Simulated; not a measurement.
# What PBE and CCSD(T) cost for PNH

PNH has 3 atoms, and is taken here as neutral and with spin multiplicity 2. A run at the CCSD(T)/def2-QZVPP level (157 basis functions) needed 18 s, on 4 threads of an Intel Xeon 6975P-C (Granite Rapids). Every run below took under a minute.

Neighbour distances: P–N 1.54 Å, N–H 1.02 Å. Single points, run with an electronic-structure code.

| Method | Basis | Energy (hartree) | Correlation energy (hartree) | Wall time | Hardware | Notes |
| --- | --- | --- | --- | --- | --- | --- |
| PBE | 6-31G (24 functions) | −396.35065 | – | 0.82 s | 1 thread, AMD EPYC 7R13 (Zen 3) | unrestricted |
| r²SCAN | 6-31G (24 functions) | −396.51103 | – | 1.6 s | 1 thread, AMD EPYC 7R13 (Zen 3) | unrestricted |
| HF | 6-31G (24 functions) | −395.63038 | – | 0.36 s | 1 thread, AMD EPYC 7R13 (Zen 3) | unrestricted |
| B3LYP | 6-31G (24 functions) | −396.58615 | – | 0.67 s | 1 thread, AMD EPYC 7R13 (Zen 3) | unrestricted |
| PBE0 | 6-31G (24 functions) | −396.37064 | – | 0.89 s | 1 thread, AMD EPYC 7R13 (Zen 3) | unrestricted |
| ωB97M-V | 6-31G (24 functions) | −396.52688 | – | 2.4 s | 1 thread, AMD EPYC 7R13 (Zen 3) | unrestricted |
| PBE-QIDH | 6-31G (24 functions) | −396.20448 | – | 0.73 s | 1 thread, AMD EPYC 7R13 (Zen 3) | 6 frozen orbitals; unrestricted |
| RPA@PBE | 6-31G (24 functions) | −395.87959 | −0.27255 | 0.98 s | 1 thread, AMD EPYC 7R13 (Zen 3) | 6 frozen orbitals; unrestricted |
| CCSD(T) | 6-31G (24 functions) | −395.80921 | −0.18723 | 2.2 s | 1 thread, AMD EPYC 7R13 (Zen 3) | 6 frozen orbitals; unrestricted |
| CCSD(T) | def2-QZVPP (157 functions) | −396.15545 | −0.38139 | 18 s | 4 threads, Intel Xeon 6975P-C (Granite Rapids) | 6 frozen orbitals; unrestricted |
| CCSDT(Q) | 6-31G (24 functions) | −395.81126 | −0.18928 | 6.0 s | 1 thread, AMD EPYC 7R13 (Zen 3) | 6 frozen orbitals; unrestricted |
| CCSDTQ | 6-31G (24 functions) | −395.81104 | −0.18906 | 43 s | 1 × NVIDIA H100 + 2 threads, AMD EPYC 7R13 (Zen 3) | 6 frozen orbitals; unrestricted |
| full CI | 6-31G (24 functions) | −395.81117 | – | 36 s | 1 × NVIDIA H100 + 2 threads, AMD EPYC 7R13 (Zen 3) | 6 frozen orbitals; restricted open-shell |

No ratio to PBE/6-31G is drawn for the higher levels, because of different hardware or settings or searches for a lower state. Some correlated runs don't start from the lowest Hartree–Fock determinant. ⟨S²⟩ of the unrestricted determinant reaches 1.14, against 0.75 for a pure spin state. CCSDTQ/6-31G lies 1.83 millihartree below CCSD(T)/6-31G. The T1 diagnostic reaches 0.064, so coupled cluster is less dependable here than usual. A busy host probably lengthened the run of CCSD(T)/6-31G.

The CCSD(T)/def2-QZVPP run was launched with `dft run in.yaml --threads 4 --pin off --events-out ev --progress --plain --max-ram 9574MiB`.

Each time is the wall time of a single run on a shared host, where other jobs can slow it. Other jobs may have used the GPU too. The times of the program are those of a development build of December 2026. Unless noted, its times include a search for a lower state from other starts. The results hold for the settings shown, and need not be converged.
